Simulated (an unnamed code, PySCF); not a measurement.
# C3H13B2NO: results and run times by method

C3H13B2NO (SMILES CBCO[BH2-][NH2+]C) has 20 atoms, and is taken here as neutral and with spin multiplicity 1.

Neighbour distances include: C–O 1.42 Å, C–N 1.46 Å, B–O 1.40 Å, B–N 1.79 Å. Single points, computed with the unnamed code. Each one ran with 2 threads of an Intel Xeon Platinum 8488C (Sapphire Rapids).

| Method | Basis | Energy (hartree) | Wall time | Notes |
| --- | --- | --- | --- | --- |
| r²SCAN-D4 | def2-SVP (163 functions) | −301.42614 | 2.3 s | no search from other starts |
| HF | STO-3G (48 functions) | −296.15718 | 0.34 s |  |

No cost ratio is given, since the runs differ in settings.

Another geometry was used too. Neighbour distances include: C–O 1.42 Å, B–O 1.41 Å, C–N 1.45 Å, B–N 1.76 Å. NMR calculation with field gradients, computed with PySCF 2.14.0 (with in-house routines). Settings: pcSseg-1 (184 functions); density fitting; PBE0. Result: mean C shielding 145.6 ppm, mean H shielding 28.78 ppm, HOMO–LUMO gap 5.50 eV.

The r²SCAN-D4/def2-SVP run was launched with `dft run input.yaml --threads 2 --pin off --max-ram 5220MiB --events-out events.jsonl --progress --plain --runs-dir runs`.

Times are wall-clock times, each measured once on a host shared with other jobs, which makes it rough. The times of the unnamed code are those of a development build of December 2026. Unless noted, its times include a search for a lower state from other starts. The results hold for the settings shown, and need not be converged.
